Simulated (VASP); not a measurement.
# Ti11SbO24 at 2 levels of theory: results, times and hardware

The system is a supercell of composition Ti11SbO24 with a charge of +1 per cell. A run at the r²SCAN level (36 atoms, 3×3×2 k mesh) finished in 9.7 min in VASP, on one NVIDIA H100 GPU and 1 MPI rank on an AMD EPYC 7R13 (Zen 3).

Cell: 36 atoms, edges of 6.494, 6.494 and 8.872 Å, angles of 90°, 10.39 Å³ per atom. Single points with forces and stress, computed with VASP 6.6.1. Settings: plane waves to 520 eV with PAW (O, Sb, Ti_sv); a 3×3×2 k mesh; no spin polarisation.

| Method | Largest force (eV/Å) | Wall time | Hardware | Notes |
| --- | --- | --- | --- | --- |
| PBE | 0.045 | 26 min | 1 MPI rank, virtual AMD Turin |  |
| r²SCAN | 0.340 | 9.7 min | 1 × NVIDIA H100 + 1 MPI rank, AMD EPYC 7R13 (Zen 3) | also field gradients |

No ratio is drawn from the two times, since the runs differ in hardware and settings. The time of r²SCAN includes a first step with PBE, which took 3.8 min. A busy host probably lengthened the run of PBE.

Each step of the r²SCAN run was launched with `mpirun -np 1 vasp_std > vasp.out`.

Times are wall-clock times, each measured once on a host shared with other jobs, which makes it rough. Other jobs may have used the GPU too. Results belong to these settings; their convergence is not shown here.
